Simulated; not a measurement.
# How long does PBE0 take for Li3Sn?

Li3Sn has 4 atoms, and is taken here as neutral and with spin multiplicity 2. A run at the PBE0-D4/def2-TZVP level (92 basis functions) took 2.4 s, on 4 threads of an Arm Neoverse V1. Every run below took under ten seconds.

Neighbour distances: Li–Sn 2.70 Å. Single points, computed with an electronic-structure code. Settings: def2-TZVP (92 functions); unrestricted; core potential. Each one ran with 4 threads of an Arm Neoverse V1.
- PBE-D4 (no search from other starts; started from an earlier run): 1.2 s; energy −236.79276 hartree
- r²SCAN-D4 (no search from other starts; started from an earlier run): 2.9 s; energy −236.92871 hartree
- PBE0-D4: 2.4 s; energy −236.81285 hartree

No ratio to PBE-D4 is drawn for r²SCAN-D4 or PBE0-D4, because of different settings or a start from an earlier run.

The PBE0-D4 run was launched with `dft run in.yaml --threads 4 --pin off --events-out ev --progress --plain --max-ram 3916MiB`.

Each time is the wall time of a single run on a host shared with other jobs, which makes it rough. The program was a development build of December 2026, and later builds may differ in speed. Unless noted, its times include a search for a lower state from other starts. The results hold for the settings shown, and need not be converged.
